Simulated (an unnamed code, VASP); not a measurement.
NbC62 at 2 levels of theory: results, times and hardware

The system is a supercell of composition NbC62 with a charge of +1 per cell. A run at the r²SCAN level (63 atoms, 1×1×1 shifted k mesh) took 22 min in VASP, with 1 MPI rank on an Intel Xeon Platinum 8488C (Sapphire Rapids).

Cell: 63 atoms, edges of 7.108 Å, angles of 90°, 5.70 Å³ per atom. Single points with forces and stress, run with VASP 6.6.1. Settings: plane waves to 520 eV with PAW (C, Nb_sv); a 1×1×1 shifted k mesh; no spin polarisation; symmetry off. Each run used 1 MPI rank on an Intel Xeon Platinum 8488C (Sapphire Rapids).

Method  Largest force (eV/Å)  Wall time  Notes
PBEsol  1.004                 16 min
r²SCAN  0.960                 22 min     also fields on a grid

No ratio is drawn from the two times, since the runs differ in settings. The forces show that the atoms are well away from equilibrium. The time of r²SCAN includes a first step with PBE, which took 9.1 min.

The cell is the same as above. Single point with forces, populations and analysis of states, run with the unnamed code. Settings: plane waves to 500 eV with PAW; a 1×1×1 shifted k mesh; no spin polarisation; symmetry off. r²SCAN result: gap 0.44 eV, largest force 0.369 eV/Å.

Each step of the r²SCAN (VASP) run was launched with:
    mpirun -np 1 vasp_std > vasp.out

Each time is the wall time of a single run on a shared host, where other jobs can slow it. Gaps lie between the cell's highest filled and lowest empty level on the k mesh. The 1×1×1 mesh is coarse, and a denser one would cost more. The results hold for the settings shown, and need not be converged.
